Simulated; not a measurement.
# What PBE and PBE0 cost for Al4O4Cl4

Al4O4Cl4 has 12 atoms, and is taken here as neutral and with spin multiplicity 3, which need not be its ground state. A run at the PBE0-D4/def2-TZVP level (420 basis functions) took 3.8 min, on 4 threads of an Arm Neoverse V1. Every run below took under five minutes.

Neighbour distances: Al–Cl 2.08 Å, Al–Al 2.65 Å, Al–O 1.87 Å. Single points, run with an electronic-structure code. Settings: def2-TZVP (420 functions); unrestricted; no search from other starts. Each run used 4 threads of an Arm Neoverse V1.

| Method | Energy (hartree) | Wall time | Notes |
| --- | --- | --- | --- |
| PBE-D4 | −3110.69683 | 1.9 min | started from an earlier run |
| r²SCAN-D4 | −3111.92847 | 4.2 min | started from an earlier run |
| PBE0-D4 | −3110.88917 | 3.8 min |  |

No ratio to PBE-D4 is drawn for r²SCAN-D4 or PBE0-D4, because of different settings or a start from an earlier run.

The PBE0-D4 run was launched with `dft run in.yaml --threads 4 --pin off --events-out ev --progress --plain --max-ram 6963MiB`.

Each time is the wall time of a single run on a host shared with other jobs, which makes it rough. The times of the program are those of a development build of December 2026. The results hold for the settings shown, and need not be converged.
